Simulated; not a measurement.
How long does CCSD(T) take for COSe2?

COSe2 (SMILES O=C1[Se][Se]1) has 4 atoms, and is taken here as neutral and with spin multiplicity 3, which need not be its ground state. A run at the CCSD(T)/def2-TZVPP level (158 basis functions) needed 7.6 min, on 2 threads of an Arm Neoverse V1. Every run below took under ten minutes.

Neighbour distances: Se–Se 2.84 Å, C–Se 1.95 Å, C–O 1.18 Å. Single point, computed with an electronic-structure code. Settings: def2-TZVPP (158 functions); unrestricted. CCSD(T) (20 frozen orbitals) took 7.6 min on 2 threads of an Arm Neoverse V1. Result: energy −4913.34797 hartree, correlation energy −0.93552 hartree.

The T1 diagnostic reaches 0.046, so coupled cluster is less dependable here than usual.

Another geometry was used too. Neighbour distances: Se–Se 2.47 Å, C–Se 1.94 Å, C–O 1.17 Å. Single point, computed with an electronic-structure code. Settings: def2-TZVPD (191 functions); unrestricted. PBE0 took 14 s on 2 threads of an Arm Neoverse V1. Result: energy −4915.73366 hartree.

The CCSD(T)/def2-TZVPP run was launched with:
    dft run input.yaml --threads 2 --pin off --max-ram 4350MiB --events-out events.jsonl --progress --plain --runs-dir runs

Times are wall-clock times, each measured once on a host shared with other jobs, which makes it rough. The times of the program are those of a development build of December 2026. Unless noted, its times include a search for a lower state from other starts. The results hold for the settings shown, and need not be converged.
